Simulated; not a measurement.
# Timings for CH7ClOSi2: LDA, CCSD(T) and more

CH7ClOSi2 (SMILES OC([SiH3])([SiH3])Cl) has 12 atoms, and is taken here as neutral and with spin multiplicity 1. A run at the CCSD(T)/def2-TZVPP level (286 basis functions) needed 4.2 min, on 4 threads of an Arm Neoverse V2. Every run below took under five minutes.

Neighbour distances include: C–Cl 1.85 Å, Si–C 1.90 Å, C–O 1.39 Å, Si–H 1.48 to 1.49 Å. Single points, run with an electronic-structure code. Each run used 4 threads of an Arm Neoverse V2.

| Method | Basis | Energy (hartree) | Correlation energy (hartree) | HOMO–LUMO gap (eV) | Dipole (D) | Wall time | Notes |
| --- | --- | --- | --- | --- | --- | --- | --- |
| LDA | def2-TZVPP (286 functions) | −1152.03480 | – | 4.99 | – | 1.6 s |  |
| BLYP-D4 | def2-TZVPP (286 functions) | −1156.75769 | – | 5.12 | – | 2.7 s |  |
| B97M-V | def2-TZVPP (286 functions) | −1156.49125 | – | 5.65 | – | 11 s |  |
| r²SCAN-D4 | def2-TZVPP (286 functions) | −1156.64086 | – | 5.61 | 1.50 | 6.5 s | also forces |
| BHLYP-D4 | def2-TZVPP (286 functions) | −1156.73382 | – | 9.51 | – | 4.6 s |  |
| HSE06-D4 | def2-TZVPP (286 functions) | −1156.23800 | – | 6.55 | – | 4.8 s |  |
| PBE0-D4 | def2-TZVPP (286 functions) | −1156.26565 | – | 7.33 | – | 4.4 s |  |
| B2PLYP | def2-TZVPP (286 functions) | −1156.32172 | – | – | – | 7.5 s | 17 frozen orbitals |
| MP2 | def2-QZVPP (534 functions) | −1155.19133 | −0.92719 | – | – | 30 s | 17 frozen orbitals |
| RPA@PBE | def2-TZVPP (286 functions) | −1155.62895 | −1.47536 | – | – | 7.0 s | 17 frozen orbitals |
| CCSD(T) | def2-TZVPP (286 functions) | −1155.18580 | −0.95788 | – | – | 4.2 min | 17 frozen orbitals |

At the same numerical settings on the same kind of machine, B2PLYP/def2-TZVPP took about 4.6 times as long as LDA/def2-TZVPP, RPA@PBE/def2-TZVPP about 4.2 times and CCSD(T)/def2-TZVPP about 150 times. No ratio to LDA/def2-TZVPP is drawn for r²SCAN-D4/def2-TZVPP or MP2/def2-QZVPP, since the runs differ in settings.

The CCSD(T)/def2-TZVPP run was launched with `dft run in.yaml --threads 4 --pin off --events-out ev --progress --plain --max-ram 10444MiB`.

Each time is the wall time of a single run on a host shared with other jobs, which makes it rough. The program was a development build of December 2026, and later builds may differ in speed. Unless noted, its times include a search for a lower state from other starts. The results hold for the settings shown, and need not be converged.
